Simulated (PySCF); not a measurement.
# C4H7ClSi2: results and run times by method

C4H7ClSi2 (SMILES ClC1=C[SiH2]C=C[SiH2]1) has 14 atoms, and is taken here as neutral and with spin multiplicity 1. An NMR calculation at the PBE0/pcSseg-1 level (175 basis functions) took 26 s in PySCF, on 1 thread of an Arm Neoverse V1.

Neighbour distances include: C–Cl 1.75 Å, Si–C 1.88 to 1.89 Å, C–C 1.33 Å, Si–H 1.47 Å. NMR calculations, computed with PySCF 2.14.0 (with in-house routines). Settings: density fitting. Each one ran with 1 thread of an Arm Neoverse V1.
- OPBE (6-311+G(2d,p), 255 functions; also fields on a grid): 67 s; mean C shielding 48.4 ppm, mean H shielding 25.77 ppm, HOMO–LUMO gap 4.52 eV
- PBE0 (pcSseg-1, 175 functions; also field gradients): 26 s; mean C shielding 35.0 ppm, mean H shielding 25.92 ppm, HOMO–LUMO gap 6.56 eV

No cost ratio is given, since the runs differ in settings.

Times are wall-clock times, each measured once on a host shared with other jobs, which makes it rough. Results belong to these settings; their convergence is not shown here.
